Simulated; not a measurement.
# Timings for CH4BrGaOS: LDA, CCSD(T) and more

CH4BrGaOS (SMILES C[O][Ga]([SH])[Br]) has 9 atoms, and is taken here as neutral and with spin multiplicity 1. A run at the CCSD(T)/def2-TZVPP level (256 basis functions) took 8.0 s, on one NVIDIA H100 GPU and 2 threads of an AMD EPYC 7R13 (Zen 3). Every run below took under a minute.

Neighbour distances include: Ga–Br 2.28 Å, Ga–S 2.18 Å, Ga–O 1.77 Å, C–O 1.41 Å. Single points, computed with an electronic-structure code.

| Method | Basis | Energy (hartree) | Correlation energy (hartree) | HOMO–LUMO gap (eV) | Dipole (D) | Wall time | Hardware | Notes |
| --- | --- | --- | --- | --- | --- | --- | --- | --- |
| LDA | def2-TZVPP (256 functions) | −5004.24729 | – | 4.28 | – | 2.3 s | 2 threads, AMD EPYC 7R13 (Zen 3) |  |
| revPBE-D4 | def2-TZVPP (256 functions) | −5012.66409 | – | 4.51 | – | 3.4 s | 2 threads, AMD EPYC 7R13 (Zen 3) |  |
| B97M-V | def2-TZVPP (256 functions) | −5012.16138 | – | 5.07 | – | 17 s | 2 threads, AMD EPYC 7R13 (Zen 3) |  |
| r²SCAN-D4 | def2-TZVPP (256 functions) | −5013.00844 | – | 5.02 | 1.34 | 8.5 s | 2 threads, AMD EPYC 7R13 (Zen 3) | also forces |
| HSE06-D4 | def2-TZVPP (256 functions) | −5012.29728 | – | 5.94 | – | 8.0 s | 2 threads, AMD EPYC 7R13 (Zen 3) |  |
| PBE0-D4 | def2-TZVPP (256 functions) | −5012.30658 | – | 6.71 | – | 7.5 s | 2 threads, AMD EPYC 7R13 (Zen 3) |  |
| r²SCANh-D4 | def2-TZVPP (256 functions) | −5012.98895 | – | 5.85 | – | 11 s | 2 threads, AMD EPYC 7R13 (Zen 3) |  |
| B2PLYP | def2-TZVPP (256 functions) | −5012.15933 | – | – | – | 12 s | 2 threads, AMD EPYC 7R13 (Zen 3) | 25 frozen orbitals |
| MP2 | def2-QZVPP (482 functions) | −5010.24091 | −1.69196 | – | – | 6.0 s | 1 × NVIDIA H100 + 2 threads, AMD EPYC 7R13 (Zen 3) | 25 frozen orbitals |
| RPA@PBE | def2-TZVPP (256 functions) | −5010.04591 | −1.68796 | – | – | 10 s | 2 threads, AMD EPYC 7R13 (Zen 3) | 25 frozen orbitals |
| CCSD(T) | def2-TZVPP (256 functions) | −5009.59615 | −1.15318 | – | – | 8.0 s | 1 × NVIDIA H100 + 2 threads, AMD EPYC 7R13 (Zen 3) | 25 frozen orbitals |

At the same numerical settings on the same kind of machine, PBE0-D4/def2-TZVPP took about 3.3 times as long as LDA/def2-TZVPP, B2PLYP/def2-TZVPP about 5.2 times and RPA@PBE/def2-TZVPP about 4.3 times. No ratio to LDA/def2-TZVPP is drawn for r²SCAN-D4/def2-TZVPP, MP2/def2-QZVPP or CCSD(T)/def2-TZVPP, since the runs differ in hardware or settings.

The CCSD(T)/def2-TZVPP run was launched with `dft run in.yaml --threads 2 --pin off --events-out ev --progress --plain --max-ram 32768MiB --backend cuda --devices 0, --max-vram 18GiB`.

Times are wall-clock times, each measured once on a host shared with other jobs, which makes it rough. Other jobs may have used the GPU too. The program was a development build of December 2026, and later builds may differ in speed. Unless noted, its times include a search for a lower state from other starts. The results hold for the settings shown, and need not be converged.
